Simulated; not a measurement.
# C2H6FIn: results and run times by method

C2H6FIn has 10 atoms, and is taken here with a charge of −1 and with spin multiplicity 2. A run at the PBE0-D4/ANO-RCC-VTZP level (242 basis functions) finished in 76 s, on 4 threads of an Arm Neoverse V2.

Neighbour distances: In–F 1.98 Å, In–C 2.13 Å, C–H 1.09 Å. Single points with forces, run with an electronic-structure code. Settings: unrestricted. Hardware for each run: 4 threads of an Arm Neoverse V2.

| Method | Basis | Energy (hartree) | Wall time | Notes |
| --- | --- | --- | --- | --- |
| wPBEh | ANO-RCC-VTZP (242 functions) | −6060.22811 | 6.1 min |  |
| B97 | def2-SVPD (143 functions) | −369.64402 | 26 s | core potential |
| PBE0-D4 | ANO-RCC-VTZP (242 functions) | −6060.27907 | 76 s |  |

No ratio to wPBEh/ANO-RCC-VTZP is drawn for B97/def2-SVPD or PBE0-D4/ANO-RCC-VTZP, since the runs differ in settings.

The PBE0-D4/ANO-RCC-VTZP run was launched with `dft run in.yaml --threads 4 --pin off --events-out ev --progress --plain --max-ram 10444MiB`.

Each time is the wall time of a single run on a shared host, where other jobs can slow it. The program was a development build of December 2026, and later builds may differ in speed. Unless noted, its times include a search for a lower state from other starts. Results belong to these settings; their convergence is not shown here.
